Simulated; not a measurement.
# Timings for C12H15F9N2O3S: PBE, ωB97M-V and more

C12H15F9N2O3S has 42 atoms, and is taken here with a charge of −1 and with spin multiplicity 2. A run at the ωB97M-V/cc-pVTZ level (1024 basis functions) finished in 46 s, on one NVIDIA H100 GPU and 2 threads of an AMD EPYC 7R13 (Zen 3).

Neighbour distances include: S–O 1.49 to 1.51 Å, C–S 1.89 Å, C–F 1.34 to 1.37 Å, C–N 1.34 to 1.47 Å. No bond of normal length joins C8H15N2 and C4F9O3S, which come within 2.08 Å. Single points, computed with an electronic-structure code. Settings: unrestricted; no search from other starts; density fitting. Each run used one NVIDIA H100 GPU and 2 threads of an AMD EPYC 7R13 (Zen 3).

| Method | Basis | Energy (hartree) | Wall time | Notes |
| --- | --- | --- | --- | --- |
| PBE-D4 | def2-TZVP (933 functions) | −2097.06847 | 19 s | started from an earlier run |
| PBE0-D4 | def2-TZVP (933 functions) | −2097.10855 | 20 s |  |
| r²SCAN0-D4 | def2-TZVP (933 functions) | −2097.93297 | 27 s | started from an earlier run |
| ωB97M-V | cc-pVTZ (1024 functions) | −2098.36422 | 46 s | also forces |

No ratio to PBE-D4/def2-TZVP is drawn for PBE0-D4/def2-TZVP, r²SCAN0-D4/def2-TZVP or ωB97M-V/cc-pVTZ, because of different settings or a start from an earlier run. The highest filled level lies above zero in at least one run, where the extra charge is then held only by the finite basis.

The ωB97M-V/cc-pVTZ run was launched with `dft run in.yaml --threads 2 --pin off --events-out ev --progress --plain --max-ram 32768MiB --backend cuda --devices 0, --max-vram 18GiB`.

Times are wall-clock times, each measured once on a shared host, where other jobs can slow it. Other jobs may have used the GPU too. The program was a development build of December 2026, and later builds may differ in speed. Results belong to these settings; their convergence is not shown here.
